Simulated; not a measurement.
# C4H5N at 2 levels of theory: results, times and hardware

C4H5N has 10 atoms, and is taken here with a charge of +1 and with spin multiplicity 2. A run at the B97/cc-pVTZ-DK level (220 basis functions) needed 22 s, on 2 threads of an Arm Neoverse V2.

Neighbour distances: C–N 1.26 Å, C–C 1.32 to 1.50 Å, N–H 1.02 Å, C–H 1.08 to 1.09 Å. Single points, run with an electronic-structure code. Each run used 2 threads of an Arm Neoverse V2.

| Method | Basis | Energy (hartree) | Wall time | Notes |
| --- | --- | --- | --- | --- |
| RPBE-D4 | cc-pVTZ (220 functions) | −209.85900 | 26 s | unrestricted; also forces |
| B97 | cc-pVTZ-DK (220 functions) | −209.82279 | 22 s | restricted open-shell |

No ratio is drawn from the two times, since the runs differ in settings.

The B97/cc-pVTZ-DK run was launched with `dft run in.yaml --threads 2 --pin off --events-out ev --progress --plain --max-ram 4352MiB`.

Times are wall-clock times, each measured once on a host shared with other jobs, which makes it rough. The times of the program are those of a development build of December 2026. Unless noted, its times include a search for a lower state from other starts. Results belong to these settings; their convergence is not shown here.
